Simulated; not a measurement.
# Ba2CuHgO4: results and run times by method

The system is a crystal of composition Ba2CuHgO4. A relaxation of cell and atoms at the r²SCAN level (8 atoms, 10×10×4 k mesh) finished in 14 min, on 2 threads of an Arm Neoverse V1.

Starting cell: 8 atoms, space group P4/mmm, edges of 3.934, 3.934 and 9.828 Å, angles of 90°, 19.01 Å³ per atom. Relaxations of cell and atoms, run with an electronic-structure code. Further output: populations. Settings: spin-polarised.
- PBE (plane waves to 420 eV with PAW; 8×8×4 mesh): 4.9 min on 4 threads of an Arm Neoverse N1; relaxed volume 18.76 Å³/atom, no gap, net moment 0.16 μB
- PBEsol (plane waves to 420 eV with PAW; 10×10×4 mesh): 2.4 min on 2 threads of an AMD EPYC 9R45 (Zen 5); relaxed volume 17.73 Å³/atom, no gap, net moment 0.00 μB
- r²SCAN (plane waves to 500 eV with PAW; 10×10×4 mesh; also fields on a grid): 14 min on 2 threads of an Arm Neoverse V1; relaxed volume 18.19 Å³/atom, no gap, net moment 0.09 μB

No ratio to PBE is drawn for r²SCAN, since the runs differ in hardware and settings.

The r²SCAN run was launched with `dft run input.yaml --threads 2 --pin off --max-ram 5120MiB --backend cpu --events-out ev --progress --plain --runs-dir out`.

Times are wall-clock times, each measured once on a shared host, where other jobs can slow it. The program was a development build of December 2026, and later builds may differ in speed. With spin, its times can include a search for a lower state. Some runs may not have reached the lowest state. The results hold for the settings shown, and need not be converged.
